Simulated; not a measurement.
# The cost of calculations on C2H3O3Re

C2H3O3Re has 9 atoms, and is taken here as neutral and with spin multiplicity 3, which need not be its ground state. A run at the PBE-QIDH/def2-TZVP level (213 basis functions) took 6.0 s, on 4 threads of an Intel Xeon 6975P-C (Granite Rapids), building on an earlier run. Every run below took under ten seconds.

Neighbour distances: Re–O 1.71 to 1.72 Å, Re–C 2.03 Å, C–C 1.43 Å, C–H 1.10 Å. Single points, computed with an electronic-structure code. Settings: def2-TZVP (213 functions); unrestricted; no search from other starts; core potential; started from an earlier run. Hardware for each run: 4 threads of an Intel Xeon 6975P-C (Granite Rapids).

| Method | Energy (hartree) | Wall time | Notes |
| --- | --- | --- | --- |
| PBE-D4 | −381.87743 | 1.9 s |  |
| revPBE-D4 | −382.16726 | 1.8 s |  |
| r²SCAN-D4 | −382.03775 | 3.3 s |  |
| PBE0-D4 | −381.77209 | 3.1 s |  |
| PBE-QIDH | −381.57773 | 6.0 s | 5 frozen orbitals |

No ratio to PBE-D4 is drawn for r²SCAN-D4, PBE0-D4 or PBE-QIDH, because of a start from an earlier run.

The PBE-QIDH run was launched with `dft run in.yaml --threads 4 --pin off --events-out ev --progress --plain --max-ram 8704MiB`.

Each time is the wall time of a single run on a host shared with other jobs, which makes it rough. The times of the program are those of a development build of December 2026. The results hold for the settings shown, and need not be converged.
